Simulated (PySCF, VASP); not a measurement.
# Si2H3Cl2F: results and run times by method

The system is Si2H3Cl2F in a periodic box. A run at the G₀W₀@PBE0 level (8 atoms, 1×1×1 k mesh) finished in 61 s in PySCF, on 2 threads of an Arm Neoverse V1, building on an earlier run.

Cell: 8 atoms, edges of 14.000 Å, angles of 90°. Single points, computed with PySCF 2.14.0. Settings: Gaussian basis 6-31g* (all-electron); a 1×1×1 k mesh; no spin polarisation; integrals read from an earlier run. Hardware for each run: 2 threads of an Arm Neoverse V1.
- RPA@PBE (21 frozen bands; time includes a second solve with a finite-size correction): 71 s; correlation energy −3.226 eV/atom
- G₀W₀@PBE0 (21 frozen bands): 61 s; gap 12.26 eV

No cost ratio is given, because of a start from an earlier run. The 12.26 eV of G₀W₀@PBE0 is a quasiparticle gap; its starting point has 8.46 eV.

The cell is the same as above. Single points with forces and stress, computed with VASP 6.6.1. Settings: a 1×1×1 k mesh; no spin polarisation. Each one ran with 1 MPI rank on an AMD EPYC 9R45 (Zen 5).
- PBE (plane waves to 520 eV with PAW (Cl, F, H, Si)): gap 6.05 eV, largest force 0.817 eV/Å
- r²SCAN0-D4 (plane waves to 400 eV with PAW (Cl, F_s, H_s, Si)): gap 8.47 eV, largest force 0.361 eV/Å

The G₀W₀@PBE0 run was launched with `OMP_NUM_THREADS=2 python -u run.py > log`.

Times are wall-clock times, each measured once on a host shared with other jobs, which makes it rough. Gaps lie between the cell's highest filled and lowest empty level on the k mesh. Results belong to these settings; their convergence is not shown here.
